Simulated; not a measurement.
# The cost of calculations on C10H15Cl3Hf

C10H15Cl3Hf has 29 atoms, and is taken here as neutral and with spin multiplicity 1. A run at the RPA@PBE/def2-SVP level (301 basis functions) took 39 s, on 4 threads of an Arm Neoverse V1, building on an earlier run. Every run below took under a minute.

Neighbour distances: Hf–Cl 2.38 Å, Hf–C 2.49 to 2.51 Å, C–C 1.44 to 1.50 Å, C–H 1.11 Å. Single points, computed with an electronic-structure code. Settings: def2-SVP (301 functions); no search from other starts; core potential; started from an earlier run. Hardware for each run: 4 threads of an Arm Neoverse V1.
- PBE-D4 (also forces): 13 s; energy −1817.27858 hartree, HOMO–LUMO gap 3.86 eV, dipole 5.07 D
- r²SCAN-D4: 23 s; energy −1818.04020 hartree, HOMO–LUMO gap 4.17 eV
- PBE0-D4: 23 s; energy −1817.42583 hartree, HOMO–LUMO gap 5.71 eV
- MP2 (25 frozen orbitals): 23 s; energy −1815.02499 hartree, correlation energy −2.04365 hartree
- RPA@PBE (25 frozen orbitals): 39 s; energy −1816.09027 hartree, correlation energy −3.22830 hartree

No ratio to PBE-D4 is drawn for the higher levels, since the runs differ in settings.

The RPA@PBE run was launched with `dft run in.yaml --threads 4 --pin off --events-out ev --progress --plain --max-ram 6963MiB`.

Each time is the wall time of a single run on a shared host, where other jobs can slow it. The times of the program are those of a development build of December 2026. Results belong to these settings; their convergence is not shown here.
